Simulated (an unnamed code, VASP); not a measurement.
# Timings for BeSiSb2: PBE, HSE06 and more

The system is a crystal of composition BeSiSb2. A run at the HSE06 level (4 atoms, 6×6×4 k mesh) took 2.6 min in the unnamed code, on 2 threads of an Arm Neoverse V2.

Cell: 4 atoms, space group P3m1, edges of 4.095, 4.095 and 6.778 Å, angles of 90°, 90° and 120°, 24.61 Å³ per atom. Single points with forces and stress, run with the unnamed code. Settings: no spin polarisation. Each run used 2 threads of an Arm Neoverse V2.
- PBE (plane waves to 420 eV with PAW; 12×12×4 mesh; also bands on a path): 9.9 s; no gap, pressure 0.9 GPa, largest force 0.195 eV/Å
- r²SCAN (plane waves to 500 eV with PAW; 6×6×4 mesh): 6.5 s; no gap, pressure 0.0 GPa, largest force 0.002 eV/Å
- HSE06 (plane waves to 420 eV with PAW; 6×6×4 mesh; also bands on a path and fields on a grid): 2.6 min; no gap, pressure −0.6 GPa, largest force 0.052 eV/Å

No ratio to PBE is drawn for r²SCAN or HSE06, since the runs differ in settings.

Starting cell: 4 atoms, space group P3m1, edges of 4.115, 4.115 and 6.802 Å, angles of 90°, 90° and 120°, 24.93 Å³ per atom. Relaxations of cell and atoms, run with VASP 6.6.1. Settings: a 6×6×4 k mesh; no spin polarisation. Each run used 1 MPI rank on an Intel Xeon.
- PBEsol (plane waves to 600 eV with PAW (Be, Sb, Si)): relaxed volume 24.26 Å³/atom, no gap
- r²SCAN (plane waves to 660 eV with PAW (Be, Sb, Si)): relaxed volume 24.72 Å³/atom, no gap

r²SCAN includes a first relaxation with PBE.

Starting cell: 4 atoms, space group P3m1, edges of 4.095, 4.095 and 6.778 Å, angles of 90°, 90° and 120°, 24.61 Å³ per atom. Relaxation of cell and atoms, computed with the unnamed code. Settings: plane waves to 420 eV with PAW; a 6×6×2 k mesh; no spin polarisation. HSE06 took 2.9 min on 2 threads of an Arm Neoverse V2. Result: relaxed volume 24.40 Å³/atom, no gap.

The HSE06 (single point) run was launched with `dft run input.yaml --threads 2 --pin off --max-ram 2211MiB --backend cpu --events-out ev --progress --plain --runs-dir out`.

Each time is the wall time of a single run on a host shared with other jobs, which makes it rough. The unnamed code was a development build of December 2026, and later builds may differ in speed. The 6×6×2 mesh is coarse, and a denser one would cost more. Results belong to these settings; their convergence is not shown here.
